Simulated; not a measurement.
The cost of calculations on CH6GeOS

CH6GeOS (SMILES C[O][GeH2][SH]) has 10 atoms, and is taken here as neutral and with spin multiplicity 1. A run at the CCSD(T)/def2-TZVPP level (236 basis functions) needed 3.4 s, on one NVIDIA H100 GPU and 2 threads of an AMD EPYC 7R13 (Zen 3). Every run below took under a minute.

Neighbour distances include: Ge–S 2.22 Å, Ge–O 1.77 Å, C–O 1.41 Å, Ge–H 1.53 to 1.54 Å. Single points, run with an electronic-structure code.

Method     Basis                       Energy (hartree)  Correlation energy (hartree)  HOMO–LUMO gap (eV)  Dipole (D)  Wall time  Hardware                                            Notes
PBE-D4     def2-TZVPP (236 functions)  −2591.60596       –                             5.54                0.30        3.8 s      2 threads, AMD EPYC 7R13 (Zen 3)                    also forces
r²SCAN-D4  def2-TZVPP (236 functions)  −2592.13082       –                             6.16                0.32        6.5 s      2 threads, AMD EPYC 7R13 (Zen 3)                    also forces
B3LYP-D4   def2-TZVPP (236 functions)  −2592.30949       –                             7.21                0.30        7.5 s      2 threads, AMD EPYC 7R13 (Zen 3)                    also forces
PBE0-D4    def2-TZVPP (236 functions)  −2591.70092       –                             7.79                –           4.9 s      2 threads, AMD EPYC 7R13 (Zen 3)
ωB97M-V    def2-TZVPP (236 functions)  −2592.03461       –                             11.88               0.32        15 s       2 threads, AMD EPYC 7R13 (Zen 3)                    also forces
B2PLYP     def2-TZVPP (236 functions)  −2591.64335       –                             –                   –           8.5 s      2 threads, AMD EPYC 7R13 (Zen 3)                    16 frozen orbitals
MP2        def2-QZVPP (453 functions)  −2590.43945       −1.16106                      –                   –           3.1 s      1 × NVIDIA H100 + 2 threads, AMD EPYC 7R13 (Zen 3)  16 frozen orbitals
CCSD(T)    def2-TZVPP (236 functions)  −2590.14329       −0.92405                      –                   –           3.4 s      1 × NVIDIA H100 + 2 threads, AMD EPYC 7R13 (Zen 3)  16 frozen orbitals

On like hardware and at like settings, ωB97M-V/def2-TZVPP took about 2.3 times as long as r²SCAN-D4/def2-TZVPP. No ratio to r²SCAN-D4/def2-TZVPP is drawn for the other higher levels, because of different hardware or settings or possibly different loads on the hosts.

Another geometry was used too. Neighbour distances include: Ge–S 2.06 Å, Ge–O 2.12 Å, C–O 1.43 Å, Ge–H 1.54 to 1.55 Å. The geometry need not be a minimum. Single points, run with an electronic-structure code. Settings: def2-TZVPP (236 functions). Each run used 8 threads of an Intel Xeon 6975P-C (Granite Rapids).

Method   Energy (hartree)  Correlation energy (hartree)  Wall time  Notes
PBE-D4   −2591.57652       –                             0.65 s
RPA@PBE  −2590.50288       −1.38897                      1.4 s      16 frozen orbitals

No ratio is drawn from the two times, because of a very short run.

Neighbour distances at the start include: Ge–S 2.21 Å, Ge–O 1.76 Å, C–O 1.41 Å, Ge–H 1.50 to 1.51 Å. Geometry optimisation, run with an electronic-structure code. Settings: def2-TZVP (183 functions). PBE0-D4 took 16 s on one NVIDIA H100 GPU and 2 threads of an AMD EPYC 7R13 (Zen 3). Result: energy −2591.69879 hartree, dipole 0.31 D.

The CCSD(T)/def2-TZVPP run was launched with:
    dft run in.yaml --threads 2 --pin off --events-out ev --progress --plain --max-ram 22528MiB --backend cuda --devices 0, --max-vram 18GiB

Each time is the wall time of a single run on a host shared with other jobs, which makes it rough. Other jobs may have used the GPU too. The times of the program are those of a development build of December 2026. Unless noted, its times include a search for a lower state from other starts. The results hold for the settings shown, and need not be converged.
